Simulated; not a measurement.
# Timings for AlH3SeO: PBE, CCSD(T) and more

AlH3SeO has 6 atoms, and is taken here as neutral and with spin multiplicity 1. A run at the CCSD(T)/def2-TZVPP level (163 basis functions) took 49 s, on 2 threads of an Arm Neoverse V1. Every run below took under a minute.

Neighbour distances: Se–O 1.79 Å, Al–O 1.71 Å, Se–H 1.48 Å, Al–H 1.58 Å. Single points, run with an electronic-structure code. Settings: def2-TZVPP (163 functions). Hardware for each run: 2 threads of an Arm Neoverse V1.
- PBE-D4: 1.9 s; energy −2720.48005 hartree
- r²SCAN-D4: 5.5 s; energy −2720.98120 hartree
- B3LYP-D4: 3.1 s; energy −2721.12937 hartree
- PBE0-D4: 3.1 s; energy −2720.57686 hartree, HOMO–LUMO gap 5.19 eV
- ωB97M-V: 11 s; energy −2720.87993 hartree
- CCSD(T) (15 frozen orbitals): 49 s; energy −2719.05970 hartree, correlation energy −0.63676 hartree

With matching settings and hardware, r²SCAN-D4 took about 3.0 times as long as PBE-D4, ωB97M-V about 5.9 times and CCSD(T) about 26 times.

The CCSD(T) run was launched with `dft run in.yaml --threads 2 --pin off --events-out ev --progress --plain --max-ram 4352MiB`.

Each time is the wall time of a single run on a shared host, where other jobs can slow it. The times of the program are those of a development build of December 2026. Unless noted, its times include a search for a lower state from other starts. Results belong to these settings; their convergence is not shown here.
